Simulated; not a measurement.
# The cost of calculations on C5H5Na

C5H5Na has 11 atoms, and is taken here as neutral and with spin multiplicity 1. A run at the CCSD(T)/def2-SVP level (110 basis functions) finished in 54 s, on 2 threads of an AMD EPYC (Zen 3).

Neighbour distances: Na–C 2.51 to 2.59 Å, C–C 1.38 to 1.45 Å, C–H 1.09 to 1.10 Å. Single points, run with an electronic-structure code. Hardware for each run: 2 threads of an AMD EPYC (Zen 3).

| Method | Basis | Energy (hartree) | Correlation energy (hartree) | HOMO–LUMO gap (eV) | Dipole (D) | Wall time | Notes |
| --- | --- | --- | --- | --- | --- | --- | --- |
| PBE0 | def2-SVPD (158 functions) | −355.20671 | – | 3.55 | 5.22 | 19 s | also forces |
| MP2 | def2-TZVPP (257 functions) | −355.03458 | −0.98038 | – | – | 24 s | 6 frozen orbitals |
| CCSD(T) | def2-SVP (110 functions) | −354.52326 | −0.73916 | – | – | 54 s | 6 frozen orbitals |

No ratio to PBE0/def2-SVPD is drawn for MP2/def2-TZVPP or CCSD(T)/def2-SVP, since the runs differ in settings.

The CCSD(T)/def2-SVP run was launched with `dft run input.yaml --threads 2 --pin off --max-ram 4350MiB --events-out events.jsonl --progress --plain --runs-dir runs`.

Each time is the wall time of a single run on a host shared with other jobs, which makes it rough. The times of the program are those of a development build of December 2026. Unless noted, its times include a search for a lower state from other starts. The results hold for the settings shown, and need not be converged.
